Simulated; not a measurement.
Timings for BaSrTl2: PBE and r²SCAN

The system is a crystal of composition BaSrTl2. A relaxation of cell and atoms at the r²SCAN level (4 atoms, 10×10×10 k mesh) took 35 s, on 1 thread of an Intel Xeon 6975P-C (Granite Rapids). Every run below took under a minute.

Starting cell: 4 atoms, space group Fm-3m, edges of 5.920 Å, angles of 60°, 36.67 Å³ per atom. Relaxations of cell and atoms, run with an electronic-structure code. Settings: a 10×10×10 k mesh; no spin polarisation.

Method  Basis        Relaxed volume (Å³/atom)  Gap (eV)  Wall time  Hardware
PBE     PAW, 420 eV  37.31                     none      46 s       1 thread, Arm Neoverse V1
r²SCAN  PAW, 500 eV  36.39                     none      35 s       1 thread, Intel Xeon 6975P-C (Granite Rapids)

No cost ratio is given, since the runs differ in hardware and settings.

The r²SCAN run was launched with:
    dft run input.yaml --threads 1 --pin off --max-ram 2560MiB --backend cpu --events-out ev --progress --plain --runs-dir out

Each time is the wall time of a single run on a host shared with other jobs, which makes it rough. The program was a development build of December 2026, and later builds may differ in speed. Results belong to these settings; their convergence is not shown here.
